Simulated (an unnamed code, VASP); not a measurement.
# What r²SCAN cost for WGaN3

The system is a crystal of composition WGaN3. A relaxation of cell and atoms at the r²SCAN+rVV10 level (10 atoms, 6×6×6 k mesh) took 2.6 h in VASP, with 1 MPI rank on an Intel Xeon.

Starting cell: 10 atoms, space group R3c, edges of 5.571 Å, angles of 54.6°, 10.70 Å³ per atom. Relaxation of cell and atoms, computed with VASP 6.6.1. Settings: plane waves to 660 eV with PAW (Ga_d, N, W_sv); a 6×6×6 k mesh; no spin polarisation. r²SCAN+rVV10 took 2.6 h with 1 MPI rank on an Intel Xeon. Result: relaxed volume 10.75 Å³/atom, gap 1.75 eV.

The time of r²SCAN+rVV10 includes a first relaxation with PBE, which took 37 min.

Starting cell: 10 atoms, space group R3c, edges of 5.956 Å, angles of 58.7°, 14.50 Å³ per atom. Relaxation of cell and atoms, computed with the unnamed code. Further output: fields on a grid. Settings: plane waves to 420 eV with PAW; a 4×4×4 k mesh; no spin polarisation; PBEsol. Result: relaxed volume 10.70 Å³/atom, gap 1.40 eV.

Each step of the r²SCAN+rVV10 run was launched with `mpirun -np 1 vasp_std > vasp.out`.

Times are wall-clock times, each measured once on a host shared with other jobs, which makes it rough. The unnamed code was a development build of December 2026. Gaps are read on the k mesh, which can miss the band edges. Results belong to these settings; their convergence is not shown here.
